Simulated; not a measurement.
# What PBE and r²SCAN cost for LiTl6C2O6F2

The system is a periodic cell of composition LiTl6C2O6F2. A run at the r²SCAN level (17 atoms, 5×5×5 k mesh) needed 6.9 min, on 2 threads of an Arm Neoverse V1. Every run below took under ten minutes.

Cell: 17 atoms, space group P1, edges of 6.693, 7.447 and 8.135 Å, angles of 116.3°, 98.8° and 92.3°, 20.98 Å³ per atom. Single points with forces, stress, populations and field gradients, run with an electronic-structure code. Settings: no spin polarisation. Hardware for each run: 2 threads of an Arm Neoverse V1.
- PBE (plane waves to 420 eV with PAW; 5×5×4 mesh): 2.9 min; no gap, pressure −0.3 GPa, largest force 0.295 eV/Å
- PBEsol (plane waves to 420 eV with PAW; 5×5×5 mesh): 3.7 min; no gap, pressure −2.6 GPa, largest force 0.522 eV/Å
- r²SCAN (plane waves to 500 eV with PAW; 5×5×5 mesh): 6.9 min; no gap, pressure −2.6 GPa, largest force 0.810 eV/Å

No ratio to PBE is drawn for r²SCAN, since the runs differ in settings.

The r²SCAN run was launched with `dft run input.yaml --threads 2 --pin off --max-ram 5120MiB --backend cpu --events-out ev --progress --plain --runs-dir out`.

Each time is the wall time of a single run on a host shared with other jobs, which makes it rough. The program was a development build of December 2026, and later builds may differ in speed. The results hold for the settings shown, and need not be converged.
